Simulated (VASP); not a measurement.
# What PBE and r²SCAN cost for K4TeBr2

The system is a crystal of composition K4TeBr2. A run at the r²SCAN level (7 atoms, 6×6×6 k mesh) took 76 min in VASP, with 1 MPI rank on an Intel Xeon (Emerald Rapids).

Cell: 7 atoms, space group R-3m, edges of 11.065 Å, angles of 29.9°, 42.52 Å³ per atom. Single points with forces and stress, computed with VASP 6.6.1. Settings: a 6×6×6 k mesh; no spin polarisation.

| Method | Basis | Gap (eV) | Pressure (GPa) | Largest force (eV/Å) | Wall time | Hardware |
| --- | --- | --- | --- | --- | --- | --- |
| PBE | PAW (Br, K_sv, Te), 500 eV | 1.97 | 0.0 | 0.003 | 30 min | 1 MPI rank, Intel Xeon |
| r²SCAN | PAW (Br, K_sv, Te), 550 eV | 2.39 | −0.4 | 0.018 | 76 min | 1 MPI rank, Intel Xeon (Emerald Rapids) |

No ratio is drawn from the two times, since the runs differ in hardware and settings. The time of r²SCAN includes a first step with PBE, which took 24 min.

Each step of the r²SCAN run was launched with `mpirun -np 1 vasp_std > vasp.out`.

Each time is the wall time of a single run on a shared host, where other jobs can slow it. Gaps are read on the k mesh, which can miss the band edges. The results hold for the settings shown, and need not be converged.
